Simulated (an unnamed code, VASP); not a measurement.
# How long does r²SCAN take for AuPb2?

The system is a crystal of composition AuPb2. A run at the r²SCAN level (3 atoms, 10×10×10 k mesh) needed 14 min in VASP, with 1 MPI rank on an Intel Xeon Platinum 8259CL (Cascade Lake).

Starting cell: 3 atoms, space group I4/mmm, edges of 5.004 Å, angles of 125°, 125° and 81.5°, 26.98 Å³ per atom. Relaxation of cell and atoms, run with the unnamed code. Settings: plane waves to 420 eV with PAW; a 6×6×6 k mesh; no spin polarisation; PBE. Result: relaxed volume 27.25 Å³/atom, no gap.

Another cell: 3 atoms, space group I4/mmm, edges of 3.444, 3.444 and 7.082 Å, angles of 75.9°, 75.9° and 90°, 26.30 Å³ per atom. Single point with forces and stress, run with VASP 6.6.1. Settings: plane waves to 520 eV with PAW (Au, Pb_d); a 10×10×10 k mesh; no spin polarisation. r²SCAN took 14 min with 1 MPI rank on an Intel Xeon Platinum 8259CL (Cascade Lake). Result: no gap, pressure 1.3 GPa, largest force 0.208 eV/Å.

The time of r²SCAN includes a first step with PBE, which took 2.8 min.

Each step of the r²SCAN run was launched with `mpirun -np 1 vasp_std > vasp.out`.

Times are wall-clock times, each measured once on a host shared with other jobs, which makes it rough. The results hold for the settings shown, and need not be converged.
